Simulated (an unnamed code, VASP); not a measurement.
# Timings for Sr7Hf8O24: PBEsol and HSE06

The system is a supercell of composition Sr7Hf8O24 with a charge of +1 per cell. A run at the HSE06 level (39 atoms, 1×1×1 shifted k mesh) finished in 38 s in the unnamed code, on one NVIDIA H100 GPU and 2 threads of an AMD EPYC 7R13 (Zen 3).

Cell: 39 atoms, edges of 8.211 Å, angles of 90°, 14.20 Å³ per atom. Single point with forces, populations and analysis of states, computed with the unnamed code. Settings: plane waves to 420 eV with PAW; a 1×1×1 shifted k mesh; no spin polarisation; symmetry off. HSE06 took 38 s on one NVIDIA H100 GPU and 2 threads of an AMD EPYC 7R13 (Zen 3). Result: no gap, largest force 0.133 eV/Å.

At one k point in this cell, the results of HSE06 may be off.

The cell is the same as above. Single point with forces and stress, computed with VASP 6.6.1. Settings: plane waves to 520 eV with PAW (Hf_pv, O, Sr_sv); a 1×1×1 shifted k mesh; no spin polarisation; symmetry off. PBEsol result: no gap, largest force 0.098 eV/Å.

The HSE06 run was launched with `dft run in.yaml --threads 2 --pin off --max-ram 20900MiB --runs-dir r --events-out ev --progress --plain --backend cuda --devices 0, --max-vram 18GiB`.

Times are wall-clock times, each measured once on a host shared with other jobs, which makes it rough. Other jobs may have used the GPU too. The times of the unnamed code are those of a development build of December 2026. The 1×1×1 mesh is coarse, and a denser one would cost more. Results belong to these settings; their convergence is not shown here.
